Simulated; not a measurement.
How long does r²SCAN take for CH2ClFGa?

CH2ClFGa has 6 atoms, and is taken here with a charge of −1 and with spin multiplicity 1. A run at the r²SCAN-D4/def2-SVPD level (124 basis functions) took 3.3 s, on 2 threads of an Arm Neoverse V2. Every run below took under ten seconds.

Neighbour distances include: Ga–Cl 1.37 Å, Ga–F 1.09 Å, Ga–C 1.20 Å, C–Cl 2.08 Å. Single points, run with an electronic-structure code. Each run used 2 threads of an Arm Neoverse V2.

Method     Basis                      Energy (hartree)  HOMO–LUMO gap (eV)  Wall time  Notes
r²SCAN-D4  def2-SVPD (124 functions)  −2520.78813       0.27                3.3 s      no search from other starts
HF         STO-3G (39 functions)      −2489.28315       –                   0.48 s

No ratio is drawn from the two times, since the runs differ in settings. The highest filled level lies above zero in at least one run, where the extra charge is then held only by the finite basis.

The r²SCAN-D4/def2-SVPD run was launched with:
    dft run input.yaml --threads 2 --pin off --max-ram 4350MiB --events-out events.jsonl --progress --plain --runs-dir runs

Each time is the wall time of a single run on a host shared with other jobs, which makes it rough. The times of the program are those of a development build of December 2026. Unless noted, its times include a search for a lower state from other starts. The results hold for the settings shown, and need not be converged.
